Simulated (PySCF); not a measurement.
# The cost of calculations on CHNNa

CHNNa has 4 atoms, and is taken here with a charge of +1 and with spin multiplicity 1. A run at the PBE0-D3(BJ)/def2-QZVPPD level (217 basis functions) needed 5.1 s in PySCF, on 1 thread of an Arm Neoverse N1. Every run below took under ten seconds.

Neighbour distances: Na–N 2.30 Å, C–N 1.15 Å, C–H 1.09 Å. Single points, run with PySCF 2.14.0 (with in-house routines). Settings: density fitting. Each one ran with 1 thread of an Arm Neoverse N1.

| Method | Basis | Energy (hartree) | HOMO–LUMO gap (eV) | Wall time |
| --- | --- | --- | --- | --- |
| BP86-D3(BJ) | def2-TZVP (100 functions) | −255.59061 | 8.16 | 3.3 s |
| PBE-D3(BJ) | def2-TZVP (100 functions) | −255.35479 | 8.10 | 3.3 s |
| M06-L | def2-TZVP (100 functions) | −255.57728 | 8.54 | 5.7 s |
| HSE06 | def2-TZVP (100 functions) | −255.39071 | 9.45 | 3.7 s |
| LC-ωPBE | def2-TZVP (100 functions) | −255.44681 | 14.48 | 3.5 s |
| PBE0-D3(BJ) | def2-TZVP (100 functions) | −255.37033 | 10.14 | 1.8 s |
| PBE0-D3(BJ) | def2-QZVPPD (217 functions) | −255.38248 | 10.12 | 5.1 s |

At the same numerical settings on the same kind of machine, HSE06/def2-TZVP took about 1.1 times as long as PBE-D3(BJ)/def2-TZVP. No ratio to PBE-D3(BJ)/def2-TZVP is drawn for M06-L/def2-TZVP, PBE0-D3(BJ)/def2-TZVP or PBE0-D3(BJ)/def2-QZVPPD, because of different settings or a very short run.

Times are wall-clock times, each measured once on a shared host, where other jobs can slow it. The results hold for the settings shown, and need not be converged.
